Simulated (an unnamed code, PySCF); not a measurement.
# What B3LYP cost for IF5

IF5 (SMILES FI(F)(F)(F)F) has 6 atoms, and is taken here as neutral and with spin multiplicity 3, which need not be its ground state. A run at the B3LYP-D4/def2-TZVP level (205 basis functions) took 35 s in the unnamed code, on 1 thread of an Intel Xeon at 2.3 GHz.

Neighbour distances: I–F 1.87 to 1.94 Å. Single point, run with PySCF 2.14.0. Settings: def2-SVP (96 functions); unrestricted; core potential; BHLYP. Result: energy −795.83979 hartree, dipole 4.70 D.

Another geometry was used too. Neighbour distances: I–F 1.84 to 1.90 Å. Single point with forces, run with the unnamed code. Settings: def2-TZVP (205 functions); unrestricted; core potential. B3LYP-D4 took 35 s on 1 thread of an Intel Xeon at 2.3 GHz. Result: energy −796.93355 hartree, dipole 3.20 D.

The B3LYP-D4/def2-TZVP run was launched with `dft run input.yaml --threads 1 --pin off --max-ram 4096MiB --backend cpu --events-out ev --progress --plain --runs-dir out`.

Times are wall-clock times, each measured once on a shared host, where other jobs can slow it. The unnamed code was a development build of December 2026, and later builds may differ in speed. Unless noted, its times include a search for a lower state from other starts. The results hold for the settings shown, and need not be converged.
